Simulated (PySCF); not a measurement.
C5H8F2O2 at 2 levels of theory: results, times and hardware

C5H8F2O2 (SMILES FCC1COC(F)CO1) has 17 atoms, and is taken here as neutral and with spin multiplicity 1. An NMR calculation at the PBE0/pcSseg-1 level (193 basis functions) took 32 s in PySCF, on 1 thread of an Arm Neoverse V1. Every run below took under a minute.

Neighbour distances: C–F 1.37 to 1.39 Å, C–O 1.36 to 1.43 Å, C–C 1.53 to 1.54 Å, C–H 1.09 to 1.10 Å. NMR calculations, run with PySCF 2.14.0 (with in-house routines). Settings: density fitting. Each run used 1 thread of an Arm Neoverse V1.

Method   Basis                     Mean C shielding (ppm)  Mean H shielding (ppm)  HOMO–LUMO gap (eV)  Wall time  Notes
PBE0     pcSseg-1 (193 functions)  104.6                   27.19                   9.00                32 s       also field gradients
ωB97X-D  IGLO-II (246 functions)   106.9                   27.71                   12.74               50 s       continuum solvent, benzene

No cost ratio is given, since the runs differ in settings.

Times are wall-clock times, each measured once on a host shared with other jobs, which makes it rough. The results hold for the settings shown, and need not be converged.
